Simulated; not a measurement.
# Timings for Si48C47Se: PBEsol and HSE06

The system is a supercell of composition Si48C47Se with a charge of +3 per cell. A run at the HSE06 level (96 atoms, 1×1×1 shifted k mesh) took 32 s, on one NVIDIA GB200 GPU and 8 threads of an Arm Neoverse V2.

Cell: 96 atoms, edges of 9.234, 10.663 and 10.076 Å, angles of 90°, 10.33 Å³ per atom. Single point with forces, populations and analysis of states, run with an electronic-structure code. Settings: plane waves to 420 eV with PAW; a 1×1×1 shifted k mesh; spin-polarised; symmetry off. HSE06 took 32 s on one NVIDIA GB200 GPU and 8 threads of an Arm Neoverse V2. Result: largest force 0.154 eV/Å.

At one k point in this cell, the results of HSE06 may be off.

Starting cell: 96 atoms, edges of 9.234, 10.663 and 10.076 Å, angles of 90°, 10.33 Å³ per atom. Its atoms' positions may differ from those above. Relaxation of the atoms, computed with an electronic-structure code. Further output: populations. Settings: plane waves to 420 eV with PAW; a 1×1×1 shifted k mesh; spin-polarised; symmetry off. PBEsol took 4.8 s on one NVIDIA GB200 GPU and 8 threads of an Arm Neoverse V2. Result: gap 0.04 eV, net moment 0.79 μB.

The HSE06 run was launched with `dft run in.yaml --threads 8 --pin off --max-ram 118750MiB --runs-dir r --events-out ev --progress --plain --backend cuda --devices 0, --max-vram 170GiB`.

Each time is the wall time of a single run on a shared host, where other jobs can slow it. Other jobs may have used the GPU too. The times of the program are those of a development build of December 2026. With spin, its times can include a search for a lower state. Gaps lie between the cell's highest filled and lowest empty level on the k mesh. Results belong to these settings; their convergence is not shown here.
